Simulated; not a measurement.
# How long does HSE06 take for Al48CN46?

The system is a supercell of composition Al48CN46 with a charge of −1 per cell. A run at the HSE06 level (95 atoms, 1×1×1 shifted k mesh) needed 16 min, on 7 threads of an Arm Neoverse V2.

Cell: 95 atoms, edges of 9.341, 10.787 and 9.967 Å, angles of 90°, 10.57 Å³ per atom. Single point with forces, populations and analysis of states, computed with an electronic-structure code. Settings: plane waves to 420 eV with PAW; a 1×1×1 shifted k mesh; spin-polarised; symmetry off. HSE06 took 16 min on 7 threads of an Arm Neoverse V2. Result: gap 1.70 eV, largest force 0.175 eV/Å, net moment 1.00 μB.

Starting cell: 95 atoms, edges of 9.341, 10.787 and 9.967 Å, angles of 90°, 10.57 Å³ per atom. Its atoms' positions may differ from those above. Relaxation of the atoms, computed with an electronic-structure code. Further output: populations. Settings: plane waves to 420 eV with PAW; a 1×1×1 shifted k mesh; spin-polarised; symmetry off. PBEsol took 2.4 min on 7 threads of an Arm Neoverse V2. Result: gap 0.72 eV, net moment 1.00 μB.

The HSE06 run was launched with `dft run in.yaml --threads 7 --pin off --max-ram 13300MiB --runs-dir r --events-out ev --progress --plain`.

Each time is the wall time of a single run on a host shared with other jobs, which makes it rough. The program was a development build of December 2026, and later builds may differ in speed. With spin, its times can include a search for a lower state. Gaps lie between the cell's highest filled and lowest empty level on the k mesh. Results belong to these settings; their convergence is not shown here.
